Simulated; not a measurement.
What PBE and full CI cost for GaAlH

GaAlH has 3 atoms, and is taken here with a charge of +1 and with spin multiplicity 5, which need not be its ground state. A run at the full CI/cc-pVDZ level (50 basis functions) needed 99 s, on 1 thread of an Arm Neoverse V1.

Neighbour distances: Ga–Al 2.31 Å, Ga–H 1.56 Å. Single points, run with an electronic-structure code.

Method    Basis                   Energy (hartree)  Correlation energy (hartree)  Wall time  Hardware                   Notes
BLYP      cc-pVTZ (91 functions)  −2167.50244       –                             2.7 s      1 thread, Arm Neoverse V1  unrestricted
PBE       cc-pVTZ (91 functions)  −2167.00493       –                             2.6 s      1 thread, Arm Neoverse V1  unrestricted
r²SCAN    cc-pVTZ (91 functions)  −2167.40358       –                             7.5 s      1 thread, Arm Neoverse V1  unrestricted
HF        cc-pVTZ (91 functions)  −2165.37429       –                             2.0 s      1 thread, Arm Neoverse V1  unrestricted
B3LYP     cc-pVTZ (91 functions)  −2167.49337       –                             3.1 s      1 thread, Arm Neoverse V1  unrestricted
PBE0      cc-pVTZ (91 functions)  −2167.06616       –                             3.2 s      1 thread, Arm Neoverse V1  unrestricted
ωB97M-V   cc-pVTZ (91 functions)  −2167.29193       –                             15 s       1 thread, Arm Neoverse V1  unrestricted
PBE-QIDH  cc-pVTZ (91 functions)  −2166.57598       –                             4.0 s      1 thread, Arm Neoverse V1  19 frozen orbitals; unrestricted
MP2       6-31G (44 functions)    −2164.98397       −0.03314                      0.84 s     1 thread, Arm Neoverse V2  19 frozen orbitals; unrestricted; no search from other starts; also forces
RPA@PBE   cc-pVTZ (91 functions)  −2165.52972       −0.19607                      3.3 s      1 thread, Arm Neoverse V1  19 frozen orbitals; unrestricted
CCSD(T)   cc-pVTZ (91 functions)  −2165.45827       −0.08398                      6.0 s      1 thread, Arm Neoverse V1  19 frozen orbitals; unrestricted
CCSDT(Q)  cc-pVTZ (91 functions)  −2165.45987       −0.08558                      63 s       1 thread, Arm Neoverse V1  19 frozen orbitals; unrestricted
full CI   cc-pVDZ (50 functions)  −2165.36820       –                             99 s       1 thread, Arm Neoverse V1  19 frozen orbitals; restricted open-shell

No ratio to PBE/cc-pVTZ is drawn for the higher levels, because of different hardware or settings or searches for a lower state. CCSDT(Q)/cc-pVTZ lies 1.60 millihartree below CCSD(T)/cc-pVTZ. The T1 diagnostic reaches 0.058, so coupled cluster is less dependable here than usual.

The full CI/cc-pVDZ run was launched with:
    dft run in.yaml --threads 1 --pin off --events-out ev --progress --plain --max-ram 2393MiB

Each time is the wall time of a single run on a shared host, where other jobs can slow it. The times of the program are those of a development build of December 2026. Unless noted, its times include a search for a lower state from other starts. The results hold for the settings shown, and need not be converged.
